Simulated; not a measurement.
# LiAg12 at 6 levels of theory: results, times and hardware

LiAg12 has 13 atoms, and is taken here as neutral and with spin multiplicity 2. A run at the RPA@PBE/def2-TZVP level (494 basis functions) took 16 s, on one NVIDIA H100 GPU and 2 threads of an AMD EPYC 7R13 (Zen 3), building on an earlier run. Every run below took under five minutes.

Neighbour distances: Ag–Ag 2.72 to 3.62 Å, Li–Ag 2.65 to 2.86 Å. Single points, run with an electronic-structure code. Settings: unrestricted; no search from other starts. Hardware for each run: one NVIDIA H100 GPU and 2 threads of an AMD EPYC 7R13 (Zen 3).

| Method | Basis | Energy (hartree) | Correlation energy (hartree) | Dipole (D) | Wall time | Notes |
| --- | --- | --- | --- | --- | --- | --- |
| PBE-D4 | def2-TZVP (494 functions) | −1772.12277 | – | 1.65 | 8.0 s | density fitting; core potential; started from an earlier run; also forces |
| r²SCAN-D4 | def2-TZVP (494 functions) | −1772.55168 | – | – | 9.5 s | density fitting; core potential; started from an earlier run |
| HF | STO-3G (329 functions) | −61767.26771 | – | – | 60 s |  |
| PBE0-D4 | def2-TZVP (494 functions) | −1771.84022 | – | – | 7.0 s | density fitting; core potential; started from an earlier run |
| MP2 | def2-TZVP (494 functions) | −1767.22130 | −6.18846 | – | 15 s | no frozen orbitals; core potential; started from an earlier run |
| RPA@PBE | def2-TZVP (494 functions) | −1768.63269 | −7.90110 | – | 16 s | no frozen orbitals; core potential; started from an earlier run |

No ratio to PBE-D4/def2-TZVP is drawn for the higher levels, since the runs differ in settings. ⟨S²⟩ of the unrestricted determinant reaches 6.78, against 0.75 for a pure spin state.

The RPA@PBE/def2-TZVP run was launched with `dft run in.yaml --threads 2 --pin off --events-out ev --progress --plain --max-ram 32768MiB --backend cuda --devices 0, --max-vram 18GiB`.

Times are wall-clock times, each measured once on a shared host, where other jobs can slow it. Other jobs may have used the GPU too. The program was a development build of December 2026, and later builds may differ in speed. The results hold for the settings shown, and need not be converged.
